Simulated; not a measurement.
# The cost of calculations on MoH4SO4

MoH4SO4 has 10 atoms, and is taken here as neutral and with spin multiplicity 3, which need not be its ground state. A run at the CCSD(T)/def2-SVP level (125 basis functions) took 4.8 min, on 2 threads of an Arm Neoverse V1. Every run below took under five minutes.

Neighbour distances: Mo–S 2.33 Å, Mo–O 1.84 to 1.91 Å, O–H 0.97 Å. Single points, computed with an electronic-structure code. Settings: unrestricted; core potential. Each one ran with 2 threads of an Arm Neoverse V1.
- MP2 (def2-TZVPP, 278 functions; 9 frozen orbitals): 81 s; energy −768.74533 hartree, correlation energy −1.66878 hartree
- CCSD(T) (def2-SVP, 125 functions; 9 frozen orbitals): 4.8 min; energy −767.81635 hartree, correlation energy −1.29853 hartree

No ratio is drawn from the two times, since the runs differ in settings.

Another geometry was used too. Neighbour distances: Mo–S 2.10 Å, Mo–O 1.86 to 2.03 Å, O–H 0.96 to 0.97 Å. Single point with forces, run with an electronic-structure code. Settings: def2-SVPD (185 functions); unrestricted; core potential. B97 took 1.7 min on 4 threads of an Arm Neoverse V2. Result: energy −769.25871 hartree, dipole 2.21 D.

The CCSD(T)/def2-SVP run was launched with `dft run input.yaml --threads 2 --pin off --max-ram 5220MiB --events-out events.jsonl --progress --plain --runs-dir runs`.

Times are wall-clock times, each measured once on a host shared with other jobs, which makes it rough. The times of the program are those of a development build of December 2026. Unless noted, its times include a search for a lower state from other starts. Results belong to these settings; their convergence is not shown here.
